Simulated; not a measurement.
# Pb33Se32: results and run times by method

The system is a supercell of composition Pb33Se32 with a charge of +1 per cell. A run at the HSE06 level (65 atoms, 1×1×1 shifted k mesh) took 2.0 min, on one NVIDIA GB200 GPU and 8 threads of an Arm Neoverse V2.

Cell: 65 atoms, edges of 12.200 Å, angles of 90°, 27.94 Å³ per atom. Single point with forces, populations and analysis of states, run with an electronic-structure code. Settings: plane waves to 420 eV with PAW; a 1×1×1 shifted k mesh; spin-polarised; symmetry off. HSE06 took 2.0 min on one NVIDIA GB200 GPU and 8 threads of an Arm Neoverse V2. Result: largest force 0.223 eV/Å.

At one k point in this cell, the results of HSE06 may be off.

Starting cell: 65 atoms, edges of 12.200 Å, angles of 90°, 27.94 Å³ per atom. Its atoms' positions may differ from those above. Relaxation of the atoms, run with an electronic-structure code. Further output: populations. Settings: plane waves to 420 eV with PAW; a 1×1×1 shifted k mesh; spin-polarised; symmetry off. PBEsol took 14 s on one NVIDIA GB200 GPU and 8 threads of an Arm Neoverse V2. Result: gap 0.07 eV, net moment 0.93 μB.

The HSE06 run was launched with `dft run in.yaml --threads 8 --pin off --max-ram 118750MiB --runs-dir r --events-out ev --progress --plain --backend cuda --devices 0, --max-vram 170GiB`.

Each time is the wall time of a single run on a shared host, where other jobs can slow it. Other jobs may have used the GPU too. The program was a development build of December 2026, and later builds may differ in speed. With spin, its times can include a search for a lower state. Gaps lie between the cell's highest filled and lowest empty level on the k mesh. The results hold for the settings shown, and need not be converged.
